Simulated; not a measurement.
# C24H8ClCoN8 at 9 levels of theory: results, times and hardware

C24H8ClCoN8 has 42 atoms, and is taken here as neutral and with spin multiplicity 3, which need not be its ground state. A run at the RPA@HSE06/aug-cc-pVDZ level (894 basis functions) finished in 6.4 min, on one NVIDIA H100 GPU and 4 threads of an AMD EPYC 7R13 (Zen 3). Every run below took under ten minutes.

Neighbour distances include: Co–Cl 2.24 Å, Co–N 1.98 to 2.01 Å, C–N 1.17 to 1.38 Å, C–C 1.37 to 1.45 Å. Single points, run with an electronic-structure code. Settings: unrestricted; no search from other starts; started from an earlier run. Each run used one NVIDIA H100 GPU and 4 threads of an AMD EPYC 7R13 (Zen 3).

| Method | Basis | Energy (hartree) | Correlation energy (hartree) | Wall time | Notes |
| --- | --- | --- | --- | --- | --- |
| LDA | def2-TZVP (1122 functions) | −3185.17331 | – | 20 s | density fitting |
| PBE-D4 | def2-TZVP (1122 functions) | −3199.00108 | – | 18 s | density fitting |
| B97M-V | def2-TZVP (1122 functions) | −3200.53855 | – | 2.0 min | density fitting |
| r²SCAN-D4 | def2-TZVP (1122 functions) | −3200.19282 | – | 35 s | density fitting |
| HF | 6-31G (344 functions) | −3189.21654 | – | 24 s |  |
| B3LYP-D4 | 6-31G (344 functions) | −3199.98437 | – | 20 s |  |
| PBE0-D4 | def2-TZVP (1122 functions) | −3199.00769 | – | 48 s | density fitting |
| MP2 | def2-SVP (537 functions) | −3193.24097 | −4.63346 | 37 s | 42 frozen orbitals |

No ratio to PBE-D4/def2-TZVP is drawn for the higher levels, because of different settings or a start from an earlier run. ⟨S²⟩ of the unrestricted determinant reaches 5.24, against 2.00 for a pure spin state.

Another geometry was used too. Neighbour distances include: Co–Cl 2.17 Å, Co–N 1.98 Å, C–N 1.17 to 1.38 Å, C–C 1.37 to 1.44 Å. Single point, computed with an electronic-structure code. Settings: aug-cc-pVDZ (894 functions); unrestricted; density fitting; scalar-relativistic. RPA@HSE06 (46 frozen orbitals) took 6.4 min on one NVIDIA H100 GPU and 4 threads of an AMD EPYC 7R13 (Zen 3). Result: energy −3207.17323 hartree, correlation energy −6.89650 hartree.

The RPA@HSE06/aug-cc-pVDZ run was launched with `dft run in.yaml --threads 4 --pin off --events-out ev --progress --plain --max-ram 66560MiB --backend cuda --devices 0, --max-vram 37GiB`.

Each time is the wall time of a single run on a shared host, where other jobs can slow it. Other jobs may have used the GPU too. The times of the program are those of a development build of December 2026. Unless noted, its times include a search for a lower state from other starts. Results belong to these settings; their convergence is not shown here.
